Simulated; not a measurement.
The cost of calculations on MgB2NH2Cl

MgB2NH2Cl has 7 atoms, and is taken here as neutral and with spin multiplicity 1. A run at the r²SCAN-D4/def2-SVP level (88 basis functions) took 7.0 s, on 1 thread of an AMD EPYC (Zen 3).

Neighbour distances include: Mg–Cl 2.56 Å, B–Cl 1.79 Å, Mg–B 2.08 Å, B–N 1.26 to 1.38 Å. Single points, run with an electronic-structure code. Hardware for each run: 1 thread of an AMD EPYC (Zen 3).

Method     Basis                    Energy (hartree)  Wall time  Notes
r²SCAN-D4  def2-SVP (88 functions)  −765.54935        7.0 s      no search from other starts
HF         STO-3G (35 functions)    −755.38404        1.1 s

No ratio is drawn from the two times, since the runs differ in settings.

The r²SCAN-D4/def2-SVP run was launched with:
    dft run input.yaml --threads 1 --pin off --max-ram 2610MiB --events-out events.jsonl --progress --plain --runs-dir runs

Times are wall-clock times, each measured once on a host shared with other jobs, which makes it rough. The times of the program are those of a development build of December 2026. Unless noted, its times include a search for a lower state from other starts. Results belong to these settings; their convergence is not shown here.
